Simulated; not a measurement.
# How long does CCSD(T) take for CHNSi2?

CHNSi2 (SMILES [Si]=C1[NH+]=[Si]1) has 5 atoms, and is taken here with a charge of +1 and with spin multiplicity 2. A run at the CCSD(T)/def2-SVP level (69 basis functions) took 18 s, on 1 thread of an Intel Xeon at 2.5 GHz (Skylake/Cascade Lake).

Neighbour distances: Si–N 1.76 Å, Si–C 1.77 to 2.00 Å, C–N 1.33 Å, N–H 1.03 Å. Single points, run with an electronic-structure code. Settings: unrestricted. Each run used 1 thread of an Intel Xeon at 2.5 GHz (Skylake/Cascade Lake).
- PBE0 (def2-TZVPD, 169 functions; also forces): 25 s; energy −671.77059 hartree
- MP2 (def2-TZVPP, 160 functions; 12 frozen orbitals): 38 s; energy −670.97817 hartree, correlation energy −0.50321 hartree
- CCSD(T) (def2-SVP, 69 functions; 12 frozen orbitals): 18 s; energy −670.63138 hartree, correlation energy −0.46877 hartree

No ratio to PBE0/def2-TZVPD is drawn for MP2/def2-TZVPP or CCSD(T)/def2-SVP, since the runs differ in settings.

Another geometry was used too. Neighbour distances: Si–N 1.75 Å, Si–C 1.82 to 1.97 Å, C–N 1.36 Å, N–H 1.01 Å. Single point, run with an electronic-structure code. Settings: def2-SVP (69 functions); unrestricted; no search from other starts. r²SCAN-D4 took 8.4 s on 1 thread of an Intel Xeon at 2.5 GHz (Skylake/Cascade Lake). Result: energy −671.70070 hartree.

The CCSD(T)/def2-SVP run was launched with `dft run input.yaml --threads 1 --pin off --max-ram 2610MiB --events-out events.jsonl --progress --plain --runs-dir runs`.

Each time is the wall time of a single run on a shared host, where other jobs can slow it. The times of the program are those of a development build of December 2026. Unless noted, its times include a search for a lower state from other starts. Results belong to these settings; their convergence is not shown here.
